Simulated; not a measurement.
# C5H7BClF at 3 levels of theory: results, times and hardware

C5H7BClF (SMILES CC(C)=C=CB(F)Cl) has 15 atoms, and is taken here as neutral and with spin multiplicity 1. A run at the CCSD(T)/def2-SVP level (151 basis functions) needed 56 s, on 2 threads of an Intel Xeon at 2.7 GHz.

Neighbour distances include: B–Cl 1.77 Å, B–F 1.33 Å, C–C 1.31 to 1.51 Å, B–C 1.54 Å. Single points, computed with an electronic-structure code. Hardware for each run: 2 threads of an Intel Xeon at 2.7 GHz.
- MP2 (def2-TZVPP, 357 functions; 12 frozen orbitals): 23 s; energy −778.58707 hartree, correlation energy −1.34118 hartree
- CCSD(T) (def2-SVP, 151 functions; 12 frozen orbitals): 56 s; energy −777.89603 hartree, correlation energy −1.16914 hartree

No ratio is drawn from the two times, since the runs differ in settings.

Another geometry was used too. Neighbour distances include: B–Cl 1.72 Å, B–F 1.33 Å, C–C 1.30 to 1.50 Å, B–C 1.54 Å. Single point, run with an electronic-structure code. Settings: def2-SVP (151 functions); no search from other starts. r²SCAN-D4 took 3.3 s on 2 threads of an Intel Xeon at 2.7 GHz. Result: energy −779.11726 hartree.

The CCSD(T)/def2-SVP run was launched with `dft run input.yaml --threads 2 --pin off --max-ram 5220MiB --events-out events.jsonl --progress --plain --runs-dir runs`.

Times are wall-clock times, each measured once on a host shared with other jobs, which makes it rough. The program was a development build of December 2026, and later builds may differ in speed. Unless noted, its times include a search for a lower state from other starts. Results belong to these settings; their convergence is not shown here.
